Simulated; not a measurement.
CH7BO2Si at 2 levels of theory: results, times and hardware

CH7BO2Si (SMILES COB[SiH2]O) has 12 atoms, and is taken here as neutral and with spin multiplicity 1. A geometry optimisation at the PBE0-D4/6-31G level (63 basis functions) finished in 1.8 min, on 1 thread of an Intel Xeon Platinum 8488C (Sapphire Rapids). Every run below took under five minutes.

Neighbour distances at the start include: Si–O 1.70 Å, B–Si 2.04 Å, C–O 1.36 Å, B–O 1.47 Å. Geometry optimisations, computed with an electronic-structure code.

Method     Basis                  Energy (hartree)  Dipole (D)  Wall time  Hardware
revPBE-D4  STO-3G (36 functions)  −500.82710        1.84        62 s       1 thread, Arm Neoverse V2
PBE0-D4    6-31G (63 functions)   −506.66200        1.91        1.8 min    1 thread, Intel Xeon Platinum 8488C (Sapphire Rapids)

No ratio is drawn from the two times, since the runs differ in hardware and settings.

The PBE0-D4/6-31G run was launched with:
    dft run input.yaml --threads 1 --pin off --max-ram 2048MiB --backend cpu --events-out ev --progress --plain --runs-dir out

Each time is the wall time of a single run on a shared host, where other jobs can slow it. The times of the program are those of a development build of December 2026. Unless noted, its times include a search for a lower state from other starts. The results hold for the settings shown, and need not be converged.
